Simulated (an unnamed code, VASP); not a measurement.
# Zr3SiO8 at 4 levels of theory: results, times and hardware

The system is a crystal of composition Zr3SiO8. A run at the HSE06 level (12 atoms, 4×4×4 k mesh) needed 16 s in the unnamed code, on 8 threads of an Intel Xeon Platinum 8488C (Sapphire Rapids).

Cell: 12 atoms, space group Pm-3m, edges of 4.960 Å, angles of 90°, 10.17 Å³ per atom. Single points with forces and stress, run with the unnamed code. Settings: no spin polarisation.

| Method | Basis | k mesh | Gap (eV) | Pressure (GPa) | Largest force (eV/Å) | Wall time | Hardware |
| --- | --- | --- | --- | --- | --- | --- | --- |
| PBEsol | PAW (an earlier set), 420 eV | 4×4×4 | none | 0.0 | 0.002 | 5.2 s | 4 threads, Intel Xeon at 2.6 GHz (Ice Lake) |
| r²SCAN | PAW (an earlier set), 500 eV | 8×8×8 | none | 2.5 | 0.096 | 2.5 s | 8 threads, Intel Xeon 6975P-C (Granite Rapids) |
| HSE06 | PAW (an earlier set), 420 eV | 4×4×4 | 0.86 | −0.8 | 0.069 | 16 s | 8 threads, Intel Xeon Platinum 8488C (Sapphire Rapids) |

No ratio to PBEsol is drawn for r²SCAN or HSE06, since the runs differ in hardware or settings. HSE06 gives a gap of 0.86 eV where PBEsol gives none.

Starting cell: 12 atoms, space group Pm-3m, edges of 5.062 Å, angles of 90°, 10.81 Å³ per atom. Relaxations of cell and atoms, run with VASP 6.6.1. Settings: a 4×4×4 k mesh; no spin polarisation. Each run used 1 MPI rank on an Intel Xeon.

| Method | Basis | Relaxed volume (Å³/atom) | Gap (eV) |
| --- | --- | --- | --- |
| LDA | PAW (O, Si, Zr_sv), 600 eV | 9.96 | none |
| r²SCAN | PAW (O, Si, Zr_sv), 660 eV | 10.25 | 0.07 |

The HSE06 run was launched with `dft run input.yaml --threads 8 --pin off --max-ram 22528MiB --backend cpu --events-out ev --progress --plain --runs-dir out`.

Times are wall-clock times, each measured once on a shared host, where other jobs can slow it. The unnamed code was a development build of December 2026, and later builds may differ in speed. Gaps are read on the k mesh, which can miss the band edges. The results hold for the settings shown, and need not be converged.
